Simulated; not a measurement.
# What PBE and CCSD(T) cost for CH3BS2

CH3BS2 (SMILES SB=CS) has 7 atoms, and is taken here as neutral and with spin multiplicity 1. A run at the CCSD(T)/def2-TZVPP level (188 basis functions) took 54 s, on 2 threads of an Arm Neoverse V1. Every run below took under a minute.

Neighbour distances include: C–S 1.78 Å, B–S 1.74 Å, B–C 1.39 Å, S–H 1.35 Å. Single points, run with an electronic-structure code. Settings: def2-TZVPP (188 functions). Hardware for each run: 2 threads of an Arm Neoverse V1.
- PBE-D4: 2.4 s; energy −860.73480 hartree
- r²SCAN-D4: 4.9 s; energy −861.06822 hartree
- B3LYP-D4: 3.0 s; energy −861.21380 hartree
- PBE0-D4: 3.2 s; energy −860.80503 hartree, HOMO–LUMO gap 5.72 eV
- ωB97M-V: 10 s; energy −861.08703 hartree
- CCSD(T) (12 frozen orbitals): 54 s; energy −860.05705 hartree, correlation energy −0.68307 hartree

At the same numerical settings on the same kind of machine, r²SCAN-D4 took about 2.0 times as long as PBE-D4, ωB97M-V about 4.2 times and CCSD(T) about 22 times.

The CCSD(T) run was launched with `dft run in.yaml --threads 2 --pin off --events-out ev --progress --plain --max-ram 4352MiB`.

Times are wall-clock times, each measured once on a host shared with other jobs, which makes it rough. The times of the program are those of a development build of December 2026. Unless noted, its times include a search for a lower state from other starts. The results hold for the settings shown, and need not be converged.
